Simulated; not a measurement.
# How long does HSE06 take for Zn31AlSe32?

The system is a supercell of composition Zn31AlSe32 with a charge of −1 per cell. A run at the HSE06 level (64 atoms, 1×1×1 shifted k mesh) finished in 64 s, on one NVIDIA GB300 GPU and 8 threads of an Arm Neoverse V2. Every run below took under five minutes.

Cell: 64 atoms, edges of 11.267 Å, angles of 90°, 22.35 Å³ per atom. Single point with forces, populations and analysis of states, computed with an electronic-structure code. Settings: plane waves to 420 eV with PAW; a 1×1×1 shifted k mesh; no spin polarisation; symmetry off. HSE06 took 64 s on one NVIDIA GB300 GPU and 8 threads of an Arm Neoverse V2. Result: largest force 0.165 eV/Å.

At one k point in this cell, the results of HSE06 may be off.

Starting cell: 64 atoms, edges of 11.267 Å, angles of 90°, 22.35 Å³ per atom. Its atoms' positions may differ from those above. Relaxation of the atoms, run with an electronic-structure code. Further output: populations. Settings: plane waves to 420 eV with PAW; a 1×1×1 shifted k mesh; no spin polarisation; symmetry off. PBEsol took 8.4 s on one NVIDIA GB300 GPU and 8 threads of an Arm Neoverse V2. Result: gap 0.31 eV.

The HSE06 run was launched with `dft run in.yaml --threads 8 --pin off --max-ram 118750MiB --runs-dir r --events-out ev --progress --plain --backend cuda --devices 0,`.

Times are wall-clock times, each measured once on a shared host, where other jobs can slow it. Other jobs may have used the GPU too. The times of the program are those of a development build of December 2026. Gaps lie between the cell's highest filled and lowest empty level on the k mesh. The results hold for the settings shown, and need not be converged.
